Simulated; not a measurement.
# Timings for CaHf7O16: PBE, HSE06 and more

The system is a supercell of composition CaHf7O16 with a charge of −2 per cell. A run at the HSE06 level (24 atoms, 1×1×1 shifted k mesh) needed 15 s, on one NVIDIA H100 GPU and 2 threads of an AMD EPYC 7R13 (Zen 3), building on an earlier run. Every run below took under a minute.

Cell: 24 atoms, edges of 7.192, 7.352 and 7.330 Å, angles of 58.7°, 60.8° and 60.5°, 11.41 Å³ per atom. Single points with forces, computed with an electronic-structure code. Settings: a 1×1×1 shifted k mesh; no spin polarisation. Each one ran with one NVIDIA H100 GPU and 2 threads of an AMD EPYC 7R13 (Zen 3).
- PBE (plane waves to 550 eV with PAW (an earlier set)): 2.5 s; gap 4.59 eV, largest force 0.014 eV/Å
- r²SCAN (plane waves to 500 eV with PAW (an earlier set)): 3.8 s; gap 5.10 eV, largest force 0.225 eV/Å
- HSE06 (plane waves to 420 eV with PAW (an earlier set); started from an earlier run; also populations and analysis of states): 15 s; gap 6.28 eV, largest force 0.278 eV/Å

No ratio to PBE is drawn for r²SCAN or HSE06, since the runs differ in settings.

Times are wall-clock times, each measured once on a host shared with other jobs, which makes it rough. Other jobs may have used the GPU too. The program was a development build of December 2026, and later builds may differ in speed. Gaps lie between the cell's highest filled and lowest empty level on the k mesh. The 1×1×1 mesh is coarse, and a denser one would cost more. The results hold for the settings shown, and need not be converged.
